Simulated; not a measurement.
CH5NSiTe at 8 levels of theory: results, times and hardware

CH5NSiTe (SMILES C=N[SiH2][TeH]) has 9 atoms, and is taken here as neutral and with spin multiplicity 1. A run at the CCSD(T)/def2-TZVPP level (224 basis functions) took 1.7 min, on 4 threads of an Intel Xeon Platinum 8259CL (Cascade Lake). Every run below took under five minutes.

Neighbour distances include: Si–Te 2.51 Å, Si–N 1.74 Å, C–N 1.26 Å, Te–H 1.66 Å. Single points, computed with an electronic-structure code. Settings: core potential. Each run used 4 threads of an Intel Xeon Platinum 8259CL (Cascade Lake).

Method     Basis                       Energy (hartree)  Correlation energy (hartree)  HOMO–LUMO gap (eV)  Dipole (D)  Wall time  Notes
PBE-D4     def2-TZVPP (224 functions)  −653.16654        –                             3.31                1.15        3.6 s      also forces
r²SCAN-D4  def2-TZVPP (224 functions)  −653.46187        –                             3.76                1.22        7.0 s      also forces
PBE0-D4    def2-TZVPP (224 functions)  −653.21843        –                             5.48                –           4.4 s
ωB97M-V    def2-TZVPP (224 functions)  −653.34341        –                             9.79                1.24        13 s       also forces
ωB97X-V    def2-TZVPP (224 functions)  −653.34566        –                             10.03               –           11 s
B2PLYP     def2-TZVPP (224 functions)  −653.06068        –                             –                   –           7.5 s      11 frozen orbitals
MP2        def2-QZVPP (416 functions)  −652.38403        −1.14356                      –                   –           20 s       11 frozen orbitals
CCSD(T)    def2-TZVPP (224 functions)  −652.21717        −0.99195                      –                   –           1.7 min    11 frozen orbitals

On like hardware and at like settings, r²SCAN-D4/def2-TZVPP took about 2.0 times as long as PBE-D4/def2-TZVPP, and ωB97M-V/def2-TZVPP about 3.7 times. No ratio to PBE-D4/def2-TZVPP is drawn for the other higher levels, since the runs differ in settings.

The CCSD(T)/def2-TZVPP run was launched with:
    dft run in.yaml --threads 4 --pin off --events-out ev --progress --plain --max-ram 10444MiB

Each time is the wall time of a single run on a host shared with other jobs, which makes it rough. The program was a development build of December 2026, and later builds may differ in speed. Unless noted, its times include a search for a lower state from other starts. The results hold for the settings shown, and need not be converged.
